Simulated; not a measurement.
Timings for SnSbNHF: HF and r²SCAN

SnSbNHF (SMILES [F][Sb-][N+]#[SnH]) has 5 atoms, and is taken here as neutral and with spin multiplicity 1. A run at the r²SCAN-D4/def2-SVP level (85 basis functions) took 2.5 s, on 1 thread of an Intel Xeon Platinum 8259CL (Cascade Lake). Every run below took under ten seconds.

Neighbour distances: Sb–F 2.08 Å, Sb–N 1.81 Å, Sn–N 1.98 Å, Sn–H 1.82 Å. Single points, computed with an electronic-structure code. Each run used 1 thread of an Intel Xeon Platinum 8259CL (Cascade Lake).

Method     Basis                    Energy (hartree)  HOMO–LUMO gap (eV)  Wall time  Notes
r²SCAN-D4  def2-SVP (85 functions)  −609.69201        2.38                2.5 s      no search from other starts; core potential
HF         STO-3G (65 functions)    −12366.92030      –                   2.6 s

No ratio is drawn from the two times, since the runs differ in settings.

The r²SCAN-D4/def2-SVP run was launched with:
    dft run input.yaml --threads 1 --pin off --max-ram 2610MiB --events-out events.jsonl --progress --plain --runs-dir runs

Times are wall-clock times, each measured once on a shared host, where other jobs can slow it. The times of the program are those of a development build of December 2026. Unless noted, its times include a search for a lower state from other starts. Results belong to these settings; their convergence is not shown here.
